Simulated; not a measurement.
# What PBE and r²SCAN cost for LaIr3N4

The system is a crystal of composition LaIr3N4. A run at the r²SCAN level (8 atoms, 6×6×6 k mesh) took 24 s, on 1 thread of an Arm Neoverse V2. Every run below took under five minutes.

Cell: 8 atoms, space group P6/mmm, edges of 4.934, 4.934 and 5.078 Å, angles of 90°, 90° and 120°, 13.38 Å³ per atom. Single points with forces and stress, computed with an electronic-structure code. Settings: a 6×6×6 k mesh; no spin polarisation. Each run used 1 thread of an Arm Neoverse V2.

| Method | Basis | Gap (eV) | Pressure (GPa) | Largest force (eV/Å) | Wall time | Notes |
| --- | --- | --- | --- | --- | --- | --- |
| PBE | PAW, 420 eV | none | 0.0 | 0.008 | 1.7 min | also bands on a path, DOS, Bader charges and populations |
| r²SCAN | PAW, 500 eV | none | −4.0 | 0.537 | 24 s |  |

No ratio is drawn from the two times, since the runs differ in settings.

The r²SCAN run was launched with `dft run input.yaml --threads 1 --pin off --max-ram 2560MiB --backend cpu --events-out ev --progress --plain --runs-dir out`.

Times are wall-clock times, each measured once on a shared host, where other jobs can slow it. The times of the program are those of a development build of December 2026. Results belong to these settings; their convergence is not shown here.
